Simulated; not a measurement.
Timings for CFMgSi: HF and r²SCAN

CFMgSi (SMILES [C-]#[Si][Mg][F]) has 4 atoms, and is taken here with a charge of −1 and with spin multiplicity 1. A run at the r²SCAN-D4/def2-SVPD level (88 basis functions) needed 1.4 s, on 2 threads of an Arm Neoverse V1.

Neighbour distances: Mg–Si 2.36 Å, Mg–F 1.72 Å, Si–C 1.69 Å. Single points, run with an electronic-structure code. Hardware for each run: 2 threads of an Arm Neoverse V1.

Method     Basis                     Energy (hartree)  Wall time  Notes
r²SCAN-D4  def2-SVPD (88 functions)  −627.09868        1.4 s      no search from other starts
HF         STO-3G (28 functions)     −617.71047        0.08 s

No ratio is drawn from the two times, since the runs differ in settings.

The r²SCAN-D4/def2-SVPD run was launched with:
    dft run input.yaml --threads 2 --pin off --max-ram 4350MiB --events-out events.jsonl --progress --plain --runs-dir runs

Times are wall-clock times, each measured once on a host shared with other jobs, which makes it rough. The program was a development build of December 2026, and later builds may differ in speed. Unless noted, its times include a search for a lower state from other starts. The results hold for the settings shown, and need not be converged.
